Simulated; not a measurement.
# How long does r²SCAN take for CH12N2Si3?

CH12N2Si3 (SMILES CN[SiH]([SiH3])N[SiH3]) has 18 atoms, and is taken here as neutral and with spin multiplicity 1. A run at the r²SCAN-D4/def2-SVP level (156 basis functions) took 2.2 s, on 4 threads of an Arm Neoverse V1.

Neighbour distances include: Si–Si 2.31 Å, Si–N 1.72 to 1.74 Å, C–N 1.44 Å, Si–H 1.46 to 1.48 Å. Single points, run with an electronic-structure code. Each run used 4 threads of an Arm Neoverse V1.

| Method | Basis | Energy (hartree) | Wall time | Notes |
| --- | --- | --- | --- | --- |
| r²SCAN-D4 | def2-SVP (156 functions) | −1022.79326 | 2.2 s | no search from other starts |
| HF | STO-3G (54 functions) | −1008.74738 | 0.22 s |  |

No cost ratio is given, since the runs differ in settings.

The r²SCAN-D4/def2-SVP run was launched with `dft run input.yaml --threads 4 --pin off --max-ram 7830MiB --events-out events.jsonl --progress --plain --runs-dir runs`.

Each time is the wall time of a single run on a host shared with other jobs, which makes it rough. The times of the program are those of a development build of December 2026. Unless noted, its times include a search for a lower state from other starts. Results belong to these settings; their convergence is not shown here.
